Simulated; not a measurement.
# How long does CCSD(T) take for CH7AlSi?

CH7AlSi has 10 atoms, and is taken here as neutral and with spin multiplicity 1. A run at the CCSD(T)/def2-TZVPP level (213 basis functions) finished in 46 s, on 2 threads of an Arm Neoverse V2.

Neighbour distances include: Si–C 1.71 Å, Al–C 1.91 Å, Si–H 1.48 Å, Al–H 1.59 Å. No bond of normal length joins CH5AlSi and H2, which come within 3.25 Å. Single points, computed with an electronic-structure code. Settings: def2-TZVPP (213 functions). Hardware for each run: 2 threads of an Arm Neoverse V2.
- PBE-D4: 2.0 s; energy −573.82348 hartree
- r²SCAN-D4: 4.3 s; energy −574.09288 hartree
- B3LYP-D4: 2.6 s; energy −574.24471 hartree
- PBE0-D4: 2.9 s; energy −573.88305 hartree, HOMO–LUMO gap 5.19 eV
- ωB97M-V: 9.0 s; energy −574.09477 hartree
- CCSD(T) (11 frozen orbitals): 46 s; energy −573.19942 hartree, correlation energy −0.46714 hartree

With matching settings and hardware, r²SCAN-D4 took about 2.2 times as long as PBE-D4, ωB97M-V about 4.5 times and CCSD(T) about 23 times.

The CCSD(T) run was launched with `dft run in.yaml --threads 2 --pin off --events-out ev --progress --plain --max-ram 4352MiB`.

Each time is the wall time of a single run on a shared host, where other jobs can slow it. The times of the program are those of a development build of December 2026. Unless noted, its times include a search for a lower state from other starts. Results belong to these settings; their convergence is not shown here.
